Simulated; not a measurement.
# How long does PBE0 take for CrN2H2Cl2?

CrN2H2Cl2 has 7 atoms, and is taken here with a charge of +1 and with spin multiplicity 2. A run at the PBE0-D4/def2-TZVP level (193 basis functions) finished in 23 s, on 4 threads of an Arm Neoverse V1, building on an earlier run. Every run below took under a minute.

Neighbour distances: Cr–Cl 2.15 Å, Cr–N 1.57 Å, N–H 1.02 Å. Single points, computed with an electronic-structure code. Settings: def2-TZVP (193 functions); unrestricted; no search from other starts; started from an earlier run. Hardware for each run: 4 threads of an Arm Neoverse V1.
- PBE-D4: 6.0 s; energy −2074.68255 hartree
- r²SCAN-D4: 32 s; energy −2075.22955 hartree
- PBE0-D4: 23 s; energy −2074.66828 hartree

No ratio to PBE-D4 is drawn for r²SCAN-D4 or PBE0-D4, because of a start from an earlier run. ⟨S²⟩ of the unrestricted determinant reaches 0.95, against 0.75 for a pure spin state.

The PBE0-D4 run was launched with `dft run in.yaml --threads 4 --pin off --events-out ev --progress --plain --max-ram 3916MiB`.

Times are wall-clock times, each measured once on a shared host, where other jobs can slow it. The program was a development build of December 2026, and later builds may differ in speed. Results belong to these settings; their convergence is not shown here.
